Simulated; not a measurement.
How long does r²SCAN take for CH6Al2BF?

CH6Al2BF has 11 atoms, and is taken here as neutral and with spin multiplicity 1. A run at the r²SCAN-D4/def2-SVP level (108 basis functions) needed 1.8 s, on 2 threads of an Arm Neoverse V2.

Neighbour distances include: Al–Al 2.69 Å, Al–F 1.65 Å, Al–C 2.01 to 2.03 Å, Al–B 2.31 Å. Single points, run with an electronic-structure code. Each one ran with 2 threads of an Arm Neoverse V2.

Method     Basis                     Energy (hartree)  Wall time  Notes
r²SCAN-D4  def2-SVP (108 functions)  −650.90024        1.8 s      no search from other starts
HF         STO-3G (39 functions)     −641.35087        0.14 s

No cost ratio is given, since the runs differ in settings.

The r²SCAN-D4/def2-SVP run was launched with:
    dft run input.yaml --threads 2 --pin off --max-ram 4350MiB --events-out events.jsonl --progress --plain --runs-dir runs

Each time is the wall time of a single run on a shared host, where other jobs can slow it. The program was a development build of December 2026, and later builds may differ in speed. Unless noted, its times include a search for a lower state from other starts. The results hold for the settings shown, and need not be converged.
